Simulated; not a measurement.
OsO3: results and run times by method

OsO3 has 4 atoms, and is taken here with a charge of −1 and with spin multiplicity 4, which need not be its ground state. A run at the CCSD(T)/def2-SVPD level (104 basis functions) needed 27 s, on 4 threads of an Intel Xeon at 2.5 GHz, building on an earlier run.

Neighbour distances: Os–O 1.79 Å. Single points, computed with an electronic-structure code. Settings: unrestricted; no search from other starts; core potential; started from an earlier run. Each run used 4 threads of an Intel Xeon at 2.5 GHz.

Method      Basis                       Energy (hartree)  Correlation energy (hartree)  Wall time  Notes
LDA         def2-TZVPD (163 functions)  −314.84699        –                             2.1 s
PBE-D4      def2-TZVPD (163 functions)  −316.39482        –                             3.8 s
r²SCAN-D4   def2-TZVPD (163 functions)  −316.49894        –                             7.0 s
PBE0-D4     def2-TZVPD (163 functions)  −316.28654        –                             6.0 s
r²SCAN0-D4  def2-TZVPD (163 functions)  −316.36087        –                             8.6 s
ωB97M-V     def2-TZVPD (163 functions)  −316.36702        –                             13 s
MP2         def2-TZVPD (163 functions)  −315.76467        −1.22364                      6.0 s      3 frozen orbitals
RPA@PBE     def2-TZVPD (163 functions)  −316.15085        −1.69765                      8.0 s      3 frozen orbitals
CCSD(T)     def2-SVPD (104 functions)   −315.28026        −1.03039                      27 s       3 frozen orbitals

No ratio to PBE-D4/def2-TZVPD is drawn for the higher levels, because of different settings or a start from an earlier run. The highest filled level lies above zero in at least one run, where the extra charge is then held only by the finite basis.

The CCSD(T)/def2-SVPD run was launched with:
    dft run in.yaml --threads 4 --pin off --events-out ev --progress --plain --max-ram 3916MiB

Times are wall-clock times, each measured once on a host shared with other jobs, which makes it rough. The program was a development build of December 2026, and later builds may differ in speed. Results belong to these settings; their convergence is not shown here.
